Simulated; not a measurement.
# C4H9ClMg at 2 levels of theory: results, times and hardware

C4H9ClMg has 15 atoms, and is taken here as neutral and with spin multiplicity 1. A run at the r²SCAN-D4/def2-SVP level (137 basis functions) needed 3.9 s, on 2 threads of an Arm Neoverse V1. Every run below took under ten seconds.

Neighbour distances include: Mg–Cl 2.34 Å, C–Cl 1.83 Å, Mg–C 2.11 to 2.57 Å, C–C 1.49 to 1.52 Å. Single points, computed with an electronic-structure code. Each run used 2 threads of an Arm Neoverse V1.
- r²SCAN-D4 (def2-SVP, 137 functions; no search from other starts): 3.9 s; energy −817.61244 hartree
- HF (STO-3G, 47 functions): 0.28 s; energy −806.56549 hartree

No ratio is drawn from the two times, since the runs differ in settings.

The r²SCAN-D4/def2-SVP run was launched with `dft run input.yaml --threads 2 --pin off --max-ram 4350MiB --events-out events.jsonl --progress --plain --runs-dir runs`.

Each time is the wall time of a single run on a shared host, where other jobs can slow it. The times of the program are those of a development build of December 2026. Unless noted, its times include a search for a lower state from other starts. Results belong to these settings; their convergence is not shown here.
